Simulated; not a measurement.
Timings for C3H8BNO: HF and r²SCAN

C3H8BNO (SMILES BC1OCC1N) has 14 atoms, and is taken here as neutral and with spin multiplicity 1. A run at the r²SCAN-D4/def2-SVP level (124 basis functions) took 1.6 s, on 2 threads of an Intel Xeon 6975P-C (Granite Rapids).

Neighbour distances include: C–O 1.42 to 1.45 Å, C–N 1.43 Å, C–C 1.53 to 1.57 Å, B–C 1.56 Å. Single points, computed with an electronic-structure code. Hardware for each run: 2 threads of an Intel Xeon 6975P-C (Granite Rapids).

Method     Basis                     Energy (hartree)  HOMO–LUMO gap (eV)  Wall time  Notes
r²SCAN-D4  def2-SVP (124 functions)  −273.50929        3.30                1.6 s      no search from other starts
HF         STO-3G (38 functions)     −268.78209        –                   0.18 s

No ratio is drawn from the two times, since the runs differ in settings.

The r²SCAN-D4/def2-SVP run was launched with:
    dft run input.yaml --threads 2 --pin off --max-ram 5220MiB --events-out events.jsonl --progress --plain --runs-dir runs

Each time is the wall time of a single run on a host shared with other jobs, which makes it rough. The times of the program are those of a development build of December 2026. Unless noted, its times include a search for a lower state from other starts. The results hold for the settings shown, and need not be converged.
